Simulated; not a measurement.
# C5H3F3S at 3 levels of theory: results, times and hardware

C5H3F3S (SMILES FCc1c(F)csc1F) has 12 atoms, and is taken here as neutral and with spin multiplicity 1. A run at the CCSD(T)/def2-SVP level (145 basis functions) finished in 51 s, on 4 threads of an Arm Neoverse V1.

Neighbour distances: C–S 1.74 Å, C–F 1.32 to 1.39 Å, C–C 1.36 to 1.49 Å, C–H 1.09 to 1.10 Å. Single points, computed with an electronic-structure code. Each one ran with 4 threads of an Arm Neoverse V1.

| Method | Basis | Energy (hartree) | Correlation energy (hartree) | Wall time | Notes |
| --- | --- | --- | --- | --- | --- |
| MP2 | def2-TZVPP (332 functions) | −888.79362 | −1.69856 | 13 s | 13 frozen orbitals |
| CCSD(T) | def2-SVP (145 functions) | −887.77483 | −1.41138 | 51 s | 13 frozen orbitals |

No cost ratio is given, since the runs differ in settings.

Another geometry was used too. Neighbour distances: C–S 1.72 to 1.73 Å, C–F 1.33 to 1.38 Å, C–C 1.36 to 1.50 Å, C–H 1.07 to 1.09 Å. Single point, run with an electronic-structure code. Settings: def2-SVP (145 functions); no search from other starts. r²SCAN-D4 took 2.4 s on 4 threads of an Arm Neoverse V1. Result: energy −889.25750 hartree.

The CCSD(T)/def2-SVP run was launched with `dft run input.yaml --threads 4 --pin off --max-ram 7830MiB --events-out events.jsonl --progress --plain --runs-dir runs`.

Each time is the wall time of a single run on a shared host, where other jobs can slow it. The program was a development build of December 2026, and later builds may differ in speed. Unless noted, its times include a search for a lower state from other starts. Results belong to these settings; their convergence is not shown here.
